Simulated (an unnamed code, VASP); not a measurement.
# What PBE and PBE0 cost for CeP2

The system is a crystal of composition CeP2. A run at the PBE0 level (6 atoms, 3×3×1 k mesh) took 6.2 min in VASP, with 1 MPI rank on an Intel Xeon Platinum 8488C (Sapphire Rapids).

Cell: 6 atoms, space group P2_1/m, edges of 4.286, 3.865 and 8.064 Å, angles of 90°, 103° and 90°, 21.69 Å³ per atom. Single point with forces and stress, computed with VASP 6.6.1. Settings: plane waves to 520 eV with PAW (Ce, P); a 3×3×1 k mesh; no spin polarisation. PBE0 (PRECFOCK = Fast) took 6.2 min with 1 MPI rank on an Intel Xeon Platinum 8488C (Sapphire Rapids). Result: no gap, pressure −17.0 GPa, largest force 1.225 eV/Å.

The forces show that the atoms are well away from equilibrium. The time of PBE0 includes a first step with PBE, which took 18 s.

The cell is the same as above. Single point with forces and stress, run with the unnamed code. Settings: plane waves to 420 eV with PAW; a 4×5×3 k mesh; no spin polarisation; PBE. Result: no gap, pressure −7.7 GPa, largest force 0.947 eV/Å.

The forces show that the atoms are well away from equilibrium.

Each step of the PBE0 run was launched with `mpirun -np 1 vasp_std > vasp.out`.

Times are wall-clock times, each measured once on a shared host, where other jobs can slow it. The unnamed code was a development build of December 2026. The 3×3×1 mesh is coarse, and a denser one would cost more. The results hold for the settings shown, and need not be converged.
